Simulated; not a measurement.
# Timings for NaS: PBE, HSE06 and more

The system is a crystal of composition NaS. A run at the HSE06 level (8 atoms, 6×6×2 k mesh) took 87 s, on 4 threads of an Arm Neoverse V1. Every run below took under five minutes.

Cell: 8 atoms, space group P6_3/mmc, edges of 4.457, 4.457 and 10.215 Å, angles of 90°, 90° and 120°, 21.96 Å³ per atom. Single points with forces and stress, run with an electronic-structure code. Settings: no spin polarisation.
- PBE (plane waves to 420 eV with PAW; 6×6×4 mesh; also bands on a path and fields on a grid): 5.2 s on 4 threads of an Arm Neoverse V1; gap 1.23 eV, pressure 1.1 GPa, largest force 0.165 eV/Å
- r²SCAN (plane waves to 500 eV with PAW; 6×6×2 mesh): 6.5 s on 2 threads of an Arm Neoverse V1; gap 1.60 eV, pressure 0.0 GPa, largest force 0.002 eV/Å
- HSE06 (plane waves to 420 eV with PAW; 6×6×2 mesh; also bands on a path and fields on a grid): 87 s on 4 threads of an Arm Neoverse V1; gap 2.33 eV, pressure 0.2 GPa, largest force 0.216 eV/Å
- PBE0 (plane waves to 420 eV with PAW; 6×6×2 mesh; also bands on a path): 86 s on 4 threads of an Arm Neoverse V1; gap 3.05 eV, pressure 0.1 GPa, largest force 0.234 eV/Å

No ratio to PBE is drawn for r²SCAN, HSE06 or PBE0, since the runs differ in hardware or settings.

Starting cell: 8 atoms, space group P6_3/mmc, edges of 4.452, 4.452 and 10.176 Å, angles of 90°, 90° and 120°, 21.83 Å³ per atom. Relaxations of cell and atoms, run with an electronic-structure code. Settings: a 9×9×4 k mesh; no spin polarisation.
- PBE-D3(BJ) (plane waves to 420 eV with PAW): 54 s on 1 thread of an Arm Neoverse V1; relaxed volume 21.09 Å³/atom, gap 1.26 eV
- r²SCAN (plane waves to 500 eV with PAW): 86 s on 1 thread of an Arm Neoverse V2; relaxed volume 21.97 Å³/atom, gap 1.60 eV

No cost ratio is given, since the runs differ in hardware and settings.

The HSE06 run was launched with `dft run input.yaml --threads 4 --pin off --max-ram 5529MiB --backend cpu --events-out ev --progress --plain --runs-dir out`.

Each time is the wall time of a single run on a host shared with other jobs, which makes it rough. The times of the program are those of a development build of December 2026. Gaps are read on the k mesh, which can miss the band edges. The results hold for the settings shown, and need not be converged.
